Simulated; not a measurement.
# The cost of calculations on PbSn3Se4

The system is a crystal of composition PbSn3Se4. A run at the r²SCAN level (8 atoms, 8×6×4 k mesh) needed 2.2 min, on 4 threads of an Arm Neoverse V1. Every run below took under five minutes.

Cell: 8 atoms, space group Pmmm, edges of 4.313, 6.102 and 8.630 Å, angles of 90°, 28.39 Å³ per atom. Single points with forces and stress, run with an electronic-structure code. Settings: no spin polarisation. Hardware for each run: 4 threads of an Arm Neoverse V1.

| Method | Basis | k mesh | Gap (eV) | Pressure (GPa) | Largest force (eV/Å) | Wall time | Notes |
| --- | --- | --- | --- | --- | --- | --- | --- |
| PBE | PAW, 420 eV | 4×4×2 | 0.10 | −0.4 | 0.022 | 5.2 s |  |
| r²SCAN | PAW, 500 eV | 8×6×4 | none | −1.0 | 0.010 | 2.2 min | also bands on a path, DOS, Bader charges, populations and fields on a grid |

No ratio is drawn from the two times, since the runs differ in settings.

The r²SCAN run was launched with `dft run input.yaml --threads 4 --pin off --max-ram 8192MiB --backend cpu --events-out ev --progress --plain --runs-dir out`.

Times are wall-clock times, each measured once on a shared host, where other jobs can slow it. The program was a development build of December 2026, and later builds may differ in speed. Gaps are read on the k mesh, which can miss the band edges. The results hold for the settings shown, and need not be converged.
